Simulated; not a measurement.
How long does CCSD(T) take for Sb3P?

Sb3P has 4 atoms, and is taken here as neutral and with spin multiplicity 1. A run at the CCSD(T)/def2-SVP level (96 basis functions) took 6.0 s, on 2 threads of an Arm Neoverse V1, building on an earlier run.

Neighbour distances: Sb–Sb 2.82 Å, Sb–P 2.57 Å. Single points, computed with an electronic-structure code. Settings: no search from other starts; core potential; started from an earlier run. Hardware for each run: 2 threads of an Arm Neoverse V1.

Method      Basis                      Energy (hartree)  Correlation energy (hartree)  HOMO–LUMO gap (eV)  Wall time  Notes
BLYP-D4     def2-TZVP (187 functions)  −1062.12984       –                             3.30                3.9 s
PBE-D4      def2-TZVP (187 functions)  −1062.11283       –                             3.39                3.4 s
r²SCAN-D4   def2-TZVP (187 functions)  −1062.51687       –                             3.71                9.5 s
HF          def2-TZVP (187 functions)  −1058.62604       –                             9.05                6.5 s
HSE06-D4    def2-TZVP (187 functions)  −1062.14928       –                             4.12                7.0 s
r²SCANh-D4  def2-TZVP (187 functions)  −1062.47590       –                             4.24                11 s
ωB97M-V     def2-TZVP (187 functions)  −1062.11462       –                             8.18                20 s
B2PLYP      def2-TZVP (187 functions)  −1061.51085       –                             –                   13 s       17 frozen orbitals
MP2         def2-TZVP (187 functions)  −1059.82129       −1.19523                      –                   7.0 s      17 frozen orbitals
RPA@PBE     def2-TZVP (187 functions)  −1060.15775       −1.58593                      –                   11 s       17 frozen orbitals
CCSD(T)     def2-SVP (96 functions)    −1058.98316       −0.50200                      –                   6.0 s      17 frozen orbitals

No ratio to PBE-D4/def2-TZVP is drawn for the higher levels, because of different settings or a start from an earlier run.

The CCSD(T)/def2-SVP run was launched with:
    dft run in.yaml --threads 2 --pin off --events-out ev --progress --plain --max-ram 4352MiB

Times are wall-clock times, each measured once on a host shared with other jobs, which makes it rough. The program was a development build of December 2026, and later builds may differ in speed. The results hold for the settings shown, and need not be converged.
